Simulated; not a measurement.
# The cost of calculations on YAl47O72

The system is a supercell of composition YAl47O72 with a charge of +1 per cell. A run at the HSE06 level (120 atoms, 1×1×1 shifted k mesh) needed 50 s, on one NVIDIA GB200 GPU and 8 threads of an Arm Neoverse V2. Every run below took under a minute.

Cell: 120 atoms, edges of 9.548, 9.548 and 13.014 Å, angles of 90°, 90° and 120°, 8.56 Å³ per atom. Single point with forces, populations and analysis of states, computed with an electronic-structure code. Settings: plane waves to 420 eV with PAW; a 1×1×1 shifted k mesh; spin-polarised; symmetry off. HSE06 took 50 s on one NVIDIA GB200 GPU and 8 threads of an Arm Neoverse V2. Result: gap 0.40 eV, largest force 0.575 eV/Å, net moment 1.00 μB.

At one k point in this cell, the results of HSE06 may be off. The forces show that the atoms are well away from equilibrium.

Starting cell: 120 atoms, edges of 9.548, 9.548 and 13.014 Å, angles of 90°, 90° and 120°, 8.56 Å³ per atom. Its atoms' positions may differ from those above. Relaxation of the atoms, computed with an electronic-structure code. Further output: populations. Settings: plane waves to 420 eV with PAW; a 1×1×1 shifted k mesh; spin-polarised; symmetry off. PBEsol took 11 s on one NVIDIA GB200 GPU and 8 threads of an Arm Neoverse V2. Result: gap 0.05 eV, net moment 1.00 μB.

The HSE06 run was launched with `dft run in.yaml --threads 8 --pin off --max-ram 118750MiB --runs-dir r --events-out ev --progress --plain --backend cuda --devices 0, --max-vram 170GiB`.

Times are wall-clock times, each measured once on a host shared with other jobs, which makes it rough. Other jobs may have used the GPU too. The times of the program are those of a development build of December 2026. With spin, its times can include a search for a lower state. Gaps lie between the cell's highest filled and lowest empty level on the k mesh. The 1×1×1 mesh is coarse, and a denser one would cost more. Results belong to these settings; their convergence is not shown here.
